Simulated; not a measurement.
# C2H7GaSi: results and run times by method

C2H7GaSi (SMILES C[CH]1[SiH2][GaH]1) has 11 atoms, and is taken here as neutral and with spin multiplicity 1. A run at the CCSD(T)/def2-TZVPP level (250 basis functions) needed 2.1 min, on 4 threads of an Arm Neoverse V2. Every run below took under five minutes.

Neighbour distances include: Ga–Si 2.32 Å, Ga–C 2.01 Å, Si–C 1.90 Å, C–C 1.51 Å. Single points, run with an electronic-structure code. Each run used 4 threads of an Arm Neoverse V2.

| Method | Basis | Energy (hartree) | Correlation energy (hartree) | HOMO–LUMO gap (eV) | Dipole (D) | Wall time | Notes |
| --- | --- | --- | --- | --- | --- | --- | --- |
| PBE-D4 | def2-TZVPP (250 functions) | −2294.19397 | – | 2.28 | 0.98 | 2.4 s | also forces |
| r²SCAN-D4 | def2-TZVPP (250 functions) | −2294.65612 | – | 2.68 | 0.97 | 4.8 s | also forces |
| B3LYP-D4 | def2-TZVPP (250 functions) | −2294.83362 | – | 3.60 | 0.90 | 4.5 s | also forces |
| PBE0-D4 | def2-TZVPP (250 functions) | −2294.27492 | – | 4.01 | – | 3.0 s |  |
| ωB97X-V | def2-TZVPP (250 functions) | −2294.49446 | – | 8.08 | – | 8.0 s |  |
| B2PLYP | def2-TZVPP (250 functions) | −2294.17320 | – | – | – | 5.5 s | 16 frozen orbitals |
| MP2 | def2-QZVPP (483 functions) | −2292.98618 | −0.97936 | – | – | 23 s | 16 frozen orbitals |
| CCSD(T) | def2-TZVPP (250 functions) | −2292.72610 | −0.77169 | – | – | 2.1 min | 16 frozen orbitals |

With matching settings and hardware, r²SCAN-D4/def2-TZVPP took about 2.0 times as long as PBE-D4/def2-TZVPP, and B3LYP-D4/def2-TZVPP about 1.9 times. No ratio to PBE-D4/def2-TZVPP is drawn for the other higher levels, since the runs differ in settings.

The CCSD(T)/def2-TZVPP run was launched with `dft run in.yaml --threads 4 --pin off --events-out ev --progress --plain --max-ram 10444MiB`.

Each time is the wall time of a single run on a host shared with other jobs, which makes it rough. The times of the program are those of a development build of December 2026. Unless noted, its times include a search for a lower state from other starts. The results hold for the settings shown, and need not be converged.
